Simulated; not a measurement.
# The cost of calculations on FePb2O5

The system is a crystal of composition FePb2O5. A run at the r²SCAN level (8 atoms, 6×6×10 k mesh) needed 2.9 min, on 1 thread of an Intel Xeon at 2.7 GHz. Every run below took under five minutes.

Starting cell: 8 atoms, space group P4/mmm, edges of 3.711, 3.711 and 8.103 Å, angles of 90°, 13.95 Å³ per atom. Relaxation of cell and atoms, run with an electronic-structure code. Further output: populations. Settings: plane waves to 420 eV with PAW; a 3×3×2 k mesh; spin-polarised. PBE took 70 s on 1 thread of an Intel Xeon at 2.7 GHz. Result: relaxed volume 13.24 Å³/atom, no gap, net moment 6.22 μB.

Another cell: 8 atoms, space group P4/mmm, edges of 5.613, 5.613 and 3.559 Å, angles of 90°, 14.02 Å³ per atom. Single point with forces, stress and populations, computed with an electronic-structure code. Settings: plane waves to 500 eV with PAW; a 6×6×10 k mesh; spin-polarised. r²SCAN took 2.9 min on 1 thread of an Intel Xeon at 2.7 GHz. Result: no gap, pressure −3.7 GPa, net moment 2.23 μB.

The r²SCAN run was launched with `dft run input.yaml --threads 1 --pin off --max-ram 2560MiB --backend cpu --events-out ev --progress --plain --runs-dir out`.

Each time is the wall time of a single run on a shared host, where other jobs can slow it. The times of the program are those of a development build of December 2026. With spin, its times can include a search for a lower state. The 3×3×2 mesh is coarse, and a denser one would cost more. Some runs may not have reached the lowest state. The results hold for the settings shown, and need not be converged.
